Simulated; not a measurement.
The cost of calculations on GaGe2H3

GaGe2H3 (SMILES [GaH+][GeH-]#[GeH]) has 6 atoms, and is taken here as neutral and with spin multiplicity 1. A run at the r²SCAN-D4/def2-SVP level (111 basis functions) took 1.9 s, on 2 threads of an Arm Neoverse V2. Every run below took under ten seconds.

Neighbour distances: Ge–Ge 2.52 Å, Ga–Ge 2.50 Å, Ge–H 1.62 to 1.66 Å, Ga–H 1.80 Å. Single points, run with an electronic-structure code. Each run used 2 threads of an Arm Neoverse V2.

Method     Basis                     Energy (hartree)  Wall time  Notes
r²SCAN-D4  def2-SVP (111 functions)  −6079.80549       1.9 s      no search from other starts
HF         STO-3G (57 functions)     −6005.93106       1.5 s

No cost ratio is given, since the runs differ in settings.

The r²SCAN-D4/def2-SVP run was launched with:
    dft run input.yaml --threads 2 --pin off --max-ram 4350MiB --events-out events.jsonl --progress --plain --runs-dir runs

Each time is the wall time of a single run on a shared host, where other jobs can slow it. The times of the program are those of a development build of December 2026. Unless noted, its times include a search for a lower state from other starts. Results belong to these settings; their convergence is not shown here.
